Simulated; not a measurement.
# The cost of calculations on ClF3

The system is a crystal of composition ClF3. A relaxation of cell and atoms at the r²SCAN level (4 atoms, 4×4×4 k mesh) finished in 28 s, on 1 thread of an Arm Neoverse V2. Every run below took under five minutes.

Starting cell: 4 atoms, space group Pm-3m, edges of 3.916 Å, angles of 90°, 15.02 Å³ per atom. Relaxations of cell and atoms, computed with an electronic-structure code. Further output: populations. Settings: spin-polarised.
- PBE (plane waves to 420 eV with PAW; 12×12×12 mesh): 1.7 min on 1 thread of an Intel Xeon at 2.7 GHz; relaxed volume 13.19 Å³/atom, no gap, net moment 4.00 μB
- r²SCAN (plane waves to 500 eV with PAW; 4×4×4 mesh): 28 s on 1 thread of an Arm Neoverse V2; relaxed volume 12.27 Å³/atom, no gap, net moment 4.00 μB

No ratio is drawn from the two times, since the runs differ in hardware and settings.

The r²SCAN run was launched with `dft run input.yaml --threads 1 --pin off --max-ram 3072MiB --backend cpu --events-out ev --progress --plain --runs-dir out`.

Each time is the wall time of a single run on a shared host, where other jobs can slow it. The program was a development build of December 2026, and later builds may differ in speed. With spin, its times can include a search for a lower state. Some runs may not have reached the lowest state. Results belong to these settings; their convergence is not shown here.
